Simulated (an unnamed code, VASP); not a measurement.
The cost of calculations on PdAu

The system is a crystal of composition PdAu. A run at the HSE06 level (2 atoms, 5×5×3 k mesh) finished in 19 s in the unnamed code, on one NVIDIA H100 GPU and 2 threads of an AMD EPYC 7R13 (Zen 3). Every run below took under ten minutes.

Cell: 2 atoms, space group P-6m2, edges of 3.051, 3.051 and 4.575 Å, angles of 90°, 90° and 120°, 18.44 Å³ per atom. Single points with forces and stress, run with the unnamed code. Settings: no spin polarisation.

Method   Basis        k mesh   Gap (eV)  Pressure (GPa)  Wall time  Hardware                                            Notes
PBE      PAW, 420 eV  6×6×4    none      −10.5           1.7 s      1 thread, Arm Neoverse V1
r²SCAN   PAW, 500 eV  10×10×6  none      −13.4           27 s       2 threads, AMD EPYC (Zen 3)                         also bands on a path and band characters
HF       PAW, 420 eV  5×5×3    none      5.0             11 s       1 × NVIDIA H100 + 2 threads, AMD EPYC 7R13 (Zen 3)
HSE06    PAW, 420 eV  5×5×3    none      −11.7           19 s       1 × NVIDIA H100 + 2 threads, AMD EPYC 7R13 (Zen 3)  also bands on a path and fields on a grid
PBE0     PAW, 420 eV  5×5×3    none      −11.6           11 s       1 × NVIDIA H100 + 2 threads, AMD EPYC 7R13 (Zen 3)
PBEsol0  PAW, 420 eV  5×5×3    none      −17.7           14 s       1 × NVIDIA H100 + 2 threads, AMD EPYC 7R13 (Zen 3)

No ratio to PBE is drawn for the higher levels, since the runs differ in hardware and settings.

The starting cell is the same as above. Relaxations of cell and atoms, computed with the unnamed code. Settings: plane waves to 420 eV with PAW; no spin polarisation.

Method  k mesh  Relaxed volume (Å³/atom)  Gap (eV)  Wall time  Hardware
PBE     6×6×4   16.65                     none      11 s       1 thread, Arm Neoverse V1
PBE0    5×5×3   16.53                     none      47 s       1 × NVIDIA H100 + 2 threads, AMD EPYC 7R13 (Zen 3)

No ratio is drawn from the two times, since the runs differ in hardware and settings.

The cell is the same as at the start above. Single points with forces and stress, run with VASP 6.6.1. Settings: no spin polarisation.

Method  Basis                 k mesh   Gap (eV)  Pressure (GPa)  Hardware                                                 Notes
PBE     PAW (Au, Pd), 520 eV  10×10×6  none      −10.5           1 MPI rank, AMD EPYC 7R43 (Zen 3)
HF      PAW (Au, Pd), 400 eV  5×5×3    none      3.7             1 MPI rank, Intel Xeon Platinum 8488C (Sapphire Rapids)
PBE0    PAW (Au, Pd), 400 eV  5×5×3    none      −11.9           1 MPI rank, Intel Xeon Platinum 8375C (Ice Lake)         also fields on a grid

Each step of the PBE0 (VASP) run was launched with:
    mpirun -np 1 vasp_std > vasp.out

Each time is the wall time of a single run on a host shared with other jobs, which makes it rough. Other jobs may have used the GPU too. The times of the unnamed code are those of a development build of December 2026. The 5×5×3 mesh is coarse, and a denser one would cost more. The results hold for the settings shown, and need not be converged.
